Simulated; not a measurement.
# Timings for AlBNH3F: HF and r²SCAN

AlBNH3F has 7 atoms, and is taken here with a charge of +1 and with spin multiplicity 1. A run at the r²SCAN-D4/def2-SVP level (75 basis functions) finished in 0.91 s, on 1 thread of an Intel Xeon 6975P-C (Granite Rapids). Every run below took under ten seconds.

Neighbour distances include: Al–F 1.62 Å, Al–N 1.74 Å, B–N 1.27 Å, Al–H 1.89 Å. No bond of normal length joins AlBNH2F and H, which come within 0.89 Å. Single points, computed with an electronic-structure code. Each run used 1 thread of an Intel Xeon 6975P-C (Granite Rapids).

| Method | Basis | Energy (hartree) | HOMO–LUMO gap (eV) | Wall time | Notes |
| --- | --- | --- | --- | --- | --- |
| r²SCAN-D4 | def2-SVP (75 functions) | −423.11054 | 4.07 | 0.91 s | no search from other starts |
| HF | STO-3G (27 functions) | −416.74781 | – | 0.10 s |  |

No ratio is drawn from the two times, since the runs differ in settings.

The r²SCAN-D4/def2-SVP run was launched with `dft run input.yaml --threads 1 --pin off --max-ram 2610MiB --events-out events.jsonl --progress --plain --runs-dir runs`.

Each time is the wall time of a single run on a shared host, where other jobs can slow it. The program was a development build of December 2026, and later builds may differ in speed. Unless noted, its times include a search for a lower state from other starts. Results belong to these settings; their convergence is not shown here.
